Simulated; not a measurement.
# Li3Si2N3 at 3 levels of theory: results, times and hardware

The system is a periodic cell of composition Li3Si2N3. A run at the HSE06 level (8 atoms, 4×4×4 k mesh) finished in 7.8 min, on 1 thread of an Intel Xeon Platinum 8488C (Sapphire Rapids). Every run below took under ten minutes.

Cell: 8 atoms, space group P1, edges of 4.602, 4.698 and 4.732 Å, angles of 63.6°, 69.2° and 70.3°, 10.46 Å³ per atom. Single points with forces and stress, computed with an electronic-structure code. Settings: no spin polarisation. Hardware for each run: 1 thread of an Intel Xeon Platinum 8488C (Sapphire Rapids).

| Method | Basis | k mesh | Gap (eV) | Pressure (GPa) | Largest force (eV/Å) | Wall time | Notes |
| --- | --- | --- | --- | --- | --- | --- | --- |
| PBE | PAW, 420 eV | 4×4×4 | 1.94 | 0.0 | 0.007 | 4.2 s |  |
| r²SCAN | PAW, 500 eV | 6×8×8 | 2.28 | −3.1 | 0.260 | 51 s |  |
| HSE06 | PAW, 420 eV | 4×4×4 | 2.82 | −4.1 | 0.321 | 7.8 min | also bands on a path, DOS, populations and fields on a grid |

No ratio to PBE is drawn for r²SCAN or HSE06, since the runs differ in settings. The gap is 0.88 eV wider with HSE06 than with PBE.

The HSE06 run was launched with `dft run input.yaml --threads 1 --pin off --max-ram 2560MiB --backend cpu --events-out ev --progress --plain --runs-dir out`.

Times are wall-clock times, each measured once on a shared host, where other jobs can slow it. The times of the program are those of a development build of December 2026. Gaps are read on the k mesh, which can miss the band edges. Results belong to these settings; their convergence is not shown here.
